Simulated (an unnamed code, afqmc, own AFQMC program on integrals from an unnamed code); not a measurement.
# GeH5O at 12 levels of theory: results, times and hardware

GeH5O has 7 atoms, and is taken here as neutral and with spin multiplicity 2. A run at the CCSD(T)/def2-QZVPP level (296 basis functions) needed 20 s in the unnamed code, on one NVIDIA H100 GPU and 1 thread of an AMD EPYC 7R13 (Zen 3).

Neighbour distances: Ge–H 1.53 to 1.70 Å, O–H 0.97 to 1.21 Å. The geometry need not be a minimum. Single points, computed with the unnamed code.

| Method | Basis | Energy (hartree) | Correlation energy (hartree) | Wall time | Hardware | Notes |
| --- | --- | --- | --- | --- | --- | --- |
| PBE | cc-pVDZ (66 functions) | −2154.70160 | – | 2.8 s | 1 thread, AMD EPYC 7R13 (Zen 3) | unrestricted |
| r²SCAN | cc-pVDZ (66 functions) | −2155.05752 | – | 2.9 s | 1 thread, AMD EPYC 7R13 (Zen 3) | unrestricted |
| HF | cc-pVDZ (66 functions) | −2153.00847 | – | 1.1 s | 1 thread, AMD EPYC 7R13 (Zen 3) | unrestricted |
| B3LYP | cc-pVDZ (66 functions) | −2155.15795 | – | 2.0 s | 1 thread, AMD EPYC 7R13 (Zen 3) | unrestricted |
| PBE0 | cc-pVDZ (66 functions) | −2154.75890 | – | 2.1 s | 1 thread, AMD EPYC 7R13 (Zen 3) | unrestricted |
| ωB97M-V | cc-pVDZ (66 functions) | −2154.93880 | – | 7.5 s | 1 thread, AMD EPYC 7R13 (Zen 3) | unrestricted |
| B2PLYP | cc-pVDZ (66 functions) | −2154.60711 | – | 2.5 s | 1 thread, AMD EPYC 7R13 (Zen 3) | 15 frozen orbitals; unrestricted |
| RPA@PBE | cc-pVDZ (66 functions) | −2153.50990 | −0.53859 | 5.5 s | 1 thread, AMD EPYC 7R13 (Zen 3) | 15 frozen orbitals; unrestricted |
| SC-NEVPT2(3,3) | cc-pVDZ (66 functions) | −2153.31216 | – | 3.5 s | 1 thread, AMD EPYC 7R13 (Zen 3) | frozen core; restricted open-shell |
| CCSD(T) | cc-pVDZ (66 functions) | −2153.35402 | −0.34555 | 14 s | 1 thread, AMD EPYC 7R13 (Zen 3) | 15 frozen orbitals; unrestricted; also forces |
| CCSD(T) | def2-QZVPP (296 functions) | −2153.57954 | −0.45707 | 20 s | 1 × NVIDIA H100 + 1 thread, AMD EPYC 7R13 (Zen 3) | 15 frozen orbitals; unrestricted |
| CCSDT(Q) | cc-pVDZ (66 functions) | −2153.35572 | −0.34724 | 14 s | 1 × NVIDIA H100 + 1 thread, AMD EPYC 7R13 (Zen 3) | 15 frozen orbitals; unrestricted |

No ratio to PBE/cc-pVDZ is drawn for the higher levels, because of different hardware or settings or searches for a lower state. CCSDT(Q)/cc-pVDZ lies 1.70 millihartree below CCSD(T)/cc-pVDZ.

The geometry is the same as above. Single point, computed with afqmc (an in-house AFQMC program). Settings: cc-pVDZ (66 functions); unrestricted; 15 correlated electrons; integrals made beforehand. AFQMC/CISD (phaseless, with the CISD trial state; statistical error 0.20 millihartree) result: energy −2153.35515 hartree.

The CCSD(T)/def2-QZVPP run was launched with `dft run in.yaml --threads 1 --pin off --events-out ev --progress --plain --max-ram 16896MiB --backend cuda --devices 0, --max-vram 18GiB`.

Each time is the wall time of a single run on a host shared with other jobs, which makes it rough. Other jobs may have used the GPU too. The times of the unnamed code are those of a development build of December 2026. Unless noted, its times include a search for a lower state from other starts. Results belong to these settings; their convergence is not shown here.
